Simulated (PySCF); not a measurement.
What KT2 and PBE0 cost for C5H13BN2

C5H13BN2 (SMILES CCCB1NCCN1) has 21 atoms, and is taken here as neutral and with spin multiplicity 1. An NMR calculation at the PBE0/pcSseg-1 level (201 basis functions) took 87 s in PySCF, on 1 thread of an Intel Xeon at 2.5 GHz. Every run below took under five minutes.

Neighbour distances include: C–N 1.45 Å, C–C 1.52 to 1.54 Å, B–N 1.42 Å, B–C 1.58 Å. NMR calculations, run with PySCF 2.14.0 (with in-house routines). Settings: pcSseg-1 (201 functions); density fitting. Each run used 1 thread of an Intel Xeon at 2.5 GHz.

Method  Mean C shielding (ppm)  Mean H shielding (ppm)  HOMO–LUMO gap (eV)  Wall time  Notes
KT2     152.3                   29.26                   5.13                1.9 min
PBE0    155.2                   29.33                   7.41                87 s       continuum solvent, acetonitrile

No cost ratio is given, since the runs differ in settings.

Times are wall-clock times, each measured once on a host shared with other jobs, which makes it rough. Results belong to these settings; their convergence is not shown here.
